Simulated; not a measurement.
Timings for Ba3Se2: PBE, CCSD(T) and more

Ba3Se2 has 5 atoms, and is taken here as neutral and with spin multiplicity 1. A run at the CCSD(T)/def2-SVP level (154 basis functions) finished in 1.9 min, on 4 threads of an Arm Neoverse V2, building on an earlier run.

Neighbour distances: Ba–Ba 4.48 to 4.85 Å, Ba–Se 2.89 to 2.95 Å. Single points, run with an electronic-structure code. Settings: no search from other starts; core potential; started from an earlier run. Each one ran with 4 threads of an Arm Neoverse V2.

Method     Basis                      Energy (hartree)  Correlation energy (hartree)  HOMO–LUMO gap (eV)  Dipole (D)  Wall time  Notes
BLYP-D4    def2-TZVP (216 functions)  −4879.80025       –                             0.93                –           6.0 s
PBE-D4     def2-TZVP (216 functions)  −4879.13902       –                             1.01                1.90        5.5 s      also forces
r²SCAN-D4  def2-TZVP (216 functions)  −4879.80539       –                             1.18                –           12 s
HF         def2-TZVP (216 functions)  −4875.26624       –                             3.92                –           4.5 s
LC-ωPBE    def2-TZVP (216 functions)  −4879.18244       –                             4.36                –           6.0 s
PBE0-D4    def2-TZVP (216 functions)  −4879.23121       –                             1.85                –           8.0 s
MP2        def2-TZVP (216 functions)  −4876.30088       −1.03460                      –                   –           7.5 s      18 frozen orbitals
CCSD(T)    def2-SVP (154 functions)   −4875.46048       −0.86575                      –                   –           1.9 min    18 frozen orbitals

No ratio to PBE-D4/def2-TZVP is drawn for the higher levels, since the runs differ in settings.

The CCSD(T)/def2-SVP run was launched with:
    dft run in.yaml --threads 4 --pin off --events-out ev --progress --plain --max-ram 4787MiB

Each time is the wall time of a single run on a shared host, where other jobs can slow it. The program was a development build of December 2026, and later builds may differ in speed. Results belong to these settings; their convergence is not shown here.
